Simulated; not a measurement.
# What r²SCAN and PBE0 cost for CH6SeSi

CH6SeSi (SMILES C[SiH2][SeH]) has 9 atoms, and is taken here as neutral and with spin multiplicity 3, which need not be its ground state. A run at the PBE0/def2-TZVPD level (191 basis functions) took 5.4 s, on 2 threads of an AMD EPYC 9R45 (Zen 5). Every run below took under ten seconds.

Neighbour distances include: Si–Se 2.31 Å, Si–C 1.89 Å, Se–H 1.49 Å, Si–H 1.51 Å. Single point, run with an electronic-structure code. Settings: def2-TZVPD (191 functions); unrestricted. PBE0 took 5.4 s on 2 threads of an AMD EPYC 9R45 (Zen 5). Result: energy −2732.18355 hartree.

Another geometry was used too. Neighbour distances include: Si–Se 2.30 Å, Si–C 1.89 Å, Se–H 1.43 Å, Si–H 1.46 Å. Single point, computed with an electronic-structure code. Settings: def2-SVP (94 functions); unrestricted; no search from other starts. r²SCAN-D4 took 0.94 s on 2 threads of an AMD EPYC 9R45 (Zen 5). Result: energy −2732.12259 hartree.

The PBE0/def2-TZVPD run was launched with `dft run input.yaml --threads 2 --pin off --max-ram 4350MiB --events-out events.jsonl --progress --plain --runs-dir runs`.

Times are wall-clock times, each measured once on a host shared with other jobs, which makes it rough. The program was a development build of December 2026, and later builds may differ in speed. Unless noted, its times include a search for a lower state from other starts. The results hold for the settings shown, and need not be converged.
